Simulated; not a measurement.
# How long does PBE0 take for AuNH3Cl?

AuNH3Cl has 6 atoms, and is taken here with a charge of −1 and with spin multiplicity 2. A run at the PBE0-D4/def2-TZVPD level (153 basis functions) finished in 3.2 s, on 4 threads of an Arm Neoverse V1.

Neighbour distances: Au–Cl 2.23 Å, Au–N 2.08 Å, N–H 1.01 Å. Single points, run with an electronic-structure code. Settings: core potential. Hardware for each run: 4 threads of an Arm Neoverse V1.

| Method | Basis | Energy (hartree) | Wall time | Notes |
| --- | --- | --- | --- | --- |
| PBE-D4 | def2-TZVPD (153 functions) | −652.40315 | 2.3 s | unrestricted; no search from other starts; started from an earlier run |
| r²SCAN-D4 | def2-TZVPD (153 functions) | −652.60964 | 5.5 s | unrestricted; no search from other starts; started from an earlier run |
| HSE06-D3(BJ) | def2-SVP (79 functions) | −652.10262 | 1.4 s | restricted open-shell; no search from other starts; also forces |
| PBE0-D4 | def2-TZVPD (153 functions) | −652.39169 | 3.2 s | unrestricted |

No ratio to PBE-D4/def2-TZVPD is drawn for r²SCAN-D4/def2-TZVPD, HSE06-D3(BJ)/def2-SVP or PBE0-D4/def2-TZVPD, because of different settings or a start from an earlier run. The highest filled level lies above zero in at least one run, where the extra charge is then held only by the finite basis.

The PBE0-D4/def2-TZVPD run was launched with `dft run in.yaml --threads 4 --pin off --events-out ev --progress --plain --max-ram 3916MiB`.

Times are wall-clock times, each measured once on a host shared with other jobs, which makes it rough. The program was a development build of December 2026, and later builds may differ in speed. Unless noted, its times include a search for a lower state from other starts. The results hold for the settings shown, and need not be converged.
